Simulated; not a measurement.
CH7OSi2 at 11 levels of theory: results, times and hardware

CH7OSi2 (SMILES C[Si](O)[SiH3]) has 11 atoms, and is taken here as neutral and with spin multiplicity 2. A run at the CCSD(T)/def2-TZVPP level (244 basis functions) took 21 min, on 4 threads of an Arm Neoverse V2.

Neighbour distances include: Si–Si 2.34 Å, Si–O 1.66 Å, Si–C 1.88 Å, Si–H 1.49 Å. Single points, computed with an electronic-structure code. Settings: unrestricted. Hardware for each run: 4 threads of an Arm Neoverse V2.

Method        Basis                       Energy (hartree)  Correlation energy (hartree)  Dipole (D)  Wall time  Notes
LDA           def2-TZVPP (244 functions)  −693.32277        –                             –           1.6 s
revPBE-D4     def2-TZVPP (244 functions)  −696.46482        –                             –           3.0 s
B97M-V        def2-TZVPP (244 functions)  −696.42725        –                             –           13 s
r²SCAN-D4     def2-TZVPP (244 functions)  −696.48621        –                             2.15        8.0 s      also forces
CAM-B3LYP-D4  def2-TZVPP (244 functions)  −696.56743        –                             –           6.5 s
HSE06-D4      def2-TZVPP (244 functions)  −696.20939        –                             –           6.0 s
PBE0-D4       def2-TZVPP (244 functions)  −696.22937        –                             –           5.5 s
PBE-QIDH      def2-TZVPP (244 functions)  −696.03418        –                             –           6.5 s      12 frozen orbitals
MP2           def2-QZVPP (464 functions)  −695.47848        −0.69690                      –           26 s       12 frozen orbitals
RPA@PBE       def2-TZVPP (244 functions)  −695.83836        −1.13765                      –           7.5 s      12 frozen orbitals
CCSD(T)       def2-TZVPP (244 functions)  −695.48242        −0.72485                      –           21 min     12 frozen orbitals

No ratio to LDA/def2-TZVPP is drawn for the higher levels, because of different settings or searches for a lower state.

The CCSD(T)/def2-TZVPP run was launched with:
    dft run in.yaml --threads 4 --pin off --events-out ev --progress --plain --max-ram 10444MiB

Times are wall-clock times, each measured once on a shared host, where other jobs can slow it. The times of the program are those of a development build of December 2026. Unless noted, its times include a search for a lower state from other starts. The results hold for the settings shown, and need not be converged.
